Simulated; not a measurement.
# C9H11BO2: results and run times by method

C9H11BO2 has 23 atoms, and is taken here with a charge of −1 and with spin multiplicity 2. A run at the PBE0-D4/def2-TZVP level (438 basis functions) needed 4.5 min, on 4 threads of an Arm Neoverse V1. Every run below took under five minutes.

Neighbour distances include: C–O 1.30 Å, B–O 1.57 Å, C–C 1.40 to 1.47 Å, B–C 1.61 Å. Single points, computed with an electronic-structure code. Settings: def2-TZVP (438 functions); unrestricted; no search from other starts. Hardware for each run: 4 threads of an Arm Neoverse V1.
- PBE-D4 (started from an earlier run): 60 s; energy −524.53465 hartree
- revPBE-D4 (started from an earlier run): 60 s; energy −525.08983 hartree
- PBE0-D4: 4.5 min; energy −524.56691 hartree

No ratio to PBE-D4 is drawn for PBE0-D4, since the runs differ in settings. The highest filled level lies above zero in at least one run, where the extra charge is then held only by the finite basis.

The PBE0-D4 run was launched with `dft run in.yaml --threads 4 --pin off --events-out ev --progress --plain --max-ram 6963MiB`.

Each time is the wall time of a single run on a host shared with other jobs, which makes it rough. The program was a development build of December 2026, and later builds may differ in speed. The results hold for the settings shown, and need not be converged.
